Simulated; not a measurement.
How long does r²SCAN take for NaPd2Cd?

The system is a crystal of composition NaPd2Cd. A relaxation of cell and atoms at the r²SCAN level (4 atoms, 12×12×12 k mesh) needed 1.8 min, on 1 thread of an Arm Neoverse V2.

Starting cell: 4 atoms, space group Fm-3m, edges of 4.646 Å, angles of 60°, 17.73 Å³ per atom. Relaxations of cell and atoms, run with an electronic-structure code. Settings: a 12×12×12 k mesh; no spin polarisation.

Method  Basis        Relaxed volume (Å³/atom)  Gap (eV)  Wall time  Hardware
PBE     PAW, 420 eV  17.66                     none      51 s       1 thread, Intel Xeon Platinum 8259CL (Cascade Lake)
r²SCAN  PAW, 500 eV  16.98                     none      1.8 min    1 thread, Arm Neoverse V2

No ratio is drawn from the two times, since the runs differ in hardware and settings.

The r²SCAN run was launched with:
    dft run input.yaml --threads 1 --pin off --max-ram 2560MiB --backend cpu --events-out ev --progress --plain --runs-dir out

Times are wall-clock times, each measured once on a shared host, where other jobs can slow it. The program was a development build of December 2026, and later builds may differ in speed. Results belong to these settings; their convergence is not shown here.
